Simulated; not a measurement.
# How long does r²SCAN take for CH2AlClF?

CH2AlClF (SMILES [F][AlH][CH]Cl) has 6 atoms, and is taken here as neutral and with spin multiplicity 2. A run at the r²SCAN-D4/def2-SVP level (74 basis functions) finished in 4.5 s, on 1 thread of an Intel Xeon Platinum 8259CL (Cascade Lake). Every run below took under ten seconds.

Neighbour distances include: C–Cl 1.71 Å, Al–F 1.64 Å, Al–C 1.94 Å, Al–H 1.52 Å. Single points, computed with an electronic-structure code. Settings: unrestricted. Each one ran with 1 thread of an Intel Xeon Platinum 8259CL (Cascade Lake).

| Method | Basis | Energy (hartree) | Wall time | Notes |
| --- | --- | --- | --- | --- |
| r²SCAN-D4 | def2-SVP (74 functions) | −841.33959 | 4.5 s | no search from other starts |
| HF | STO-3G (30 functions) | −830.19175 | 0.46 s |  |

No cost ratio is given, since the runs differ in settings.

The r²SCAN-D4/def2-SVP run was launched with `dft run input.yaml --threads 1 --pin off --max-ram 2610MiB --events-out events.jsonl --progress --plain --runs-dir runs`.

Times are wall-clock times, each measured once on a host shared with other jobs, which makes it rough. The program was a development build of December 2026, and later builds may differ in speed. Unless noted, its times include a search for a lower state from other starts. The results hold for the settings shown, and need not be converged.
